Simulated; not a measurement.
C3H9F6Ge3N3 at 2 levels of theory: results, times and hardware

C3H9F6Ge3N3 has 24 atoms, and is taken here with a charge of −1 and with spin multiplicity 2. A run at the PBE0-D4/def2-TZVP level (570 basis functions) took 17 s, on one NVIDIA H100 GPU and 2 threads of an AMD EPYC 7R13 (Zen 3). Every run below took under a minute.

Neighbour distances: Ge–F 1.75 Å, Ge–N 1.82 Å, C–N 1.48 Å, C–H 1.11 Å. Single points, computed with an electronic-structure code. Settings: def2-TZVP (570 functions); unrestricted; no search from other starts; density fitting. Hardware for each run: one NVIDIA H100 GPU and 2 threads of an AMD EPYC 7R13 (Zen 3).

Method   Energy (hartree)  Wall time  Notes
PBE-D4   −7112.96801       15 s       started from an earlier run
PBE0-D4  −7113.12722       17 s

No cost ratio is given, since the runs differ in settings. The highest filled level lies above zero in at least one run, where the extra charge is then held only by the finite basis. A busy host probably lengthened the runs of PBE-D4 and PBE0-D4.

The PBE0-D4 run was launched with:
    dft run in.yaml --threads 2 --pin off --events-out ev --progress --plain --max-ram 32768MiB --backend cuda --devices 0, --max-vram 18GiB

Each time is the wall time of a single run on a host shared with other jobs, which makes it rough. Other jobs may have used the GPU too. The program was a development build of December 2026, and later builds may differ in speed. The results hold for the settings shown, and need not be converged.
